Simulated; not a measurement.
# GaSiH3F at 3 levels of theory: results, times and hardware

GaSiH3F (SMILES F[SiH+][GaH2]) has 6 atoms, and is taken here with a charge of +1 and with spin multiplicity 1. A run at the CCSD(T)/def2-TZVPP level (163 basis functions) needed 33 s, on 2 threads of an Arm Neoverse V2. Every run below took under a minute.

Neighbour distances: Ga–Si 2.62 Å, Si–F 1.67 Å, Ga–H 1.56 Å, Si–H 1.48 Å. Single points, computed with an electronic-structure code. Hardware for each run: 2 threads of an Arm Neoverse V2.

| Method | Basis | Energy (hartree) | HOMO–LUMO gap (eV) | Wall time | Notes |
| --- | --- | --- | --- | --- | --- |
| r²SCAN-D4 | def2-SVP (79 functions) | −2315.19185 | 3.56 | 1.4 s | no search from other starts |
| HF | STO-3G (35 functions) | −2286.02976 | – | 0.16 s |  |

No ratio is drawn from the two times, since the runs differ in settings.

Another geometry was used too. Neighbour distances: Ga–Si 2.54 Å, Si–F 1.59 Å, Ga–H 1.55 Å, Si–H 1.49 Å. Single point, run with an electronic-structure code. Settings: def2-TZVPP (163 functions). CCSD(T) (15 frozen orbitals) took 33 s on 2 threads of an Arm Neoverse V2. Result: energy −2313.78644 hartree, correlation energy −0.60712 hartree.

The CCSD(T)/def2-TZVPP run was launched with `dft run input.yaml --threads 2 --pin off --max-ram 4350MiB --events-out events.jsonl --progress --plain --runs-dir runs`.

Each time is the wall time of a single run on a host shared with other jobs, which makes it rough. The program was a development build of December 2026, and later builds may differ in speed. Unless noted, its times include a search for a lower state from other starts. Results belong to these settings; their convergence is not shown here.
